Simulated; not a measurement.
# C3H7ClO2Si at 2 levels of theory: results, times and hardware

C3H7ClO2Si (SMILES C[Si]1(Cl)OCCO1) has 14 atoms, and is taken here as neutral and with spin multiplicity 3, which need not be its ground state. A run at the PBE0/def2-SVPD level (213 basis functions) took 30 s, on 4 threads of an Arm Neoverse V2.

Neighbour distances include: Si–Cl 2.06 Å, Si–O 1.67 Å, Si–C 1.84 Å, C–O 1.42 Å. Single point, run with an electronic-structure code. Settings: def2-SVPD (213 functions); unrestricted. PBE0 took 30 s on 4 threads of an Arm Neoverse V2. Result: energy −1017.56449 hartree.

Another geometry was used too. Neighbour distances include: Si–Cl 2.01 Å, Si–O 1.64 Å, Si–C 1.89 Å, C–O 1.40 Å. Single point, run with an electronic-structure code. Settings: def2-SVP (141 functions); unrestricted; no search from other starts. r²SCAN-D4 took 6.6 s on 4 threads of an Arm Neoverse V2. Result: energy −1017.89490 hartree.

The PBE0/def2-SVPD run was launched with `dft run input.yaml --threads 4 --pin off --max-ram 7830MiB --events-out events.jsonl --progress --plain --runs-dir runs`.

Times are wall-clock times, each measured once on a host shared with other jobs, which makes it rough. The program was a development build of December 2026, and later builds may differ in speed. Unless noted, its times include a search for a lower state from other starts. The results hold for the settings shown, and need not be converged.
